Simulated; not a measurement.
# CHLiOZn at 2 levels of theory: results, times and hardware

CHLiOZn has 5 atoms, and is taken here as neutral and with spin multiplicity 1. A run at the r²SCAN-D4/def2-SVP level (73 basis functions) needed 4.2 s, on 1 thread of an Arm Neoverse N1.

Neighbour distances: Zn–C 2.06 Å, C–O 1.35 Å, Li–O 1.56 Å, C–H 1.14 Å. Single points, run with an electronic-structure code. Each run used 1 thread of an Arm Neoverse N1.

| Method | Basis | Energy (hartree) | Wall time | Notes |
| --- | --- | --- | --- | --- |
| r²SCAN-D4 | def2-SVP (73 functions) | −1900.33910 | 4.2 s | no search from other starts |
| HF | STO-3G (34 functions) | −1876.31914 | 2.6 s |  |

No cost ratio is given, since the runs differ in settings.

The r²SCAN-D4/def2-SVP run was launched with `dft run input.yaml --threads 1 --pin off --max-ram 2610MiB --events-out events.jsonl --progress --plain --runs-dir runs`.

Times are wall-clock times, each measured once on a shared host, where other jobs can slow it. The program was a development build of December 2026, and later builds may differ in speed. Unless noted, its times include a search for a lower state from other starts. Results belong to these settings; their convergence is not shown here.
